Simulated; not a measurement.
# How long does r²SCAN take for C2H8NaOSi?

C2H8NaOSi has 13 atoms, and is taken here with a charge of +1 and with spin multiplicity 1. A run at the r²SCAN-D4/def2-SVP level (115 basis functions) finished in 3.3 s, on 2 threads of an Arm Neoverse V1.

Neighbour distances include: Na–Si 3.10 Å, Si–O 1.68 Å, Si–C 1.90 Å, Na–O 2.11 Å. Single points, run with an electronic-structure code. Each one ran with 2 threads of an Arm Neoverse V1.

| Method | Basis | Energy (hartree) | Wall time | Notes |
| --- | --- | --- | --- | --- |
| r²SCAN-D4 | def2-SVP (115 functions) | −607.49868 | 3.3 s | no search from other starts |
| HF | STO-3G (41 functions) | −598.79119 | 0.22 s |  |

No ratio is drawn from the two times, since the runs differ in settings.

The r²SCAN-D4/def2-SVP run was launched with `dft run input.yaml --threads 2 --pin off --max-ram 4350MiB --events-out events.jsonl --progress --plain --runs-dir runs`.

Each time is the wall time of a single run on a shared host, where other jobs can slow it. The times of the program are those of a development build of December 2026. Unless noted, its times include a search for a lower state from other starts. The results hold for the settings shown, and need not be converged.
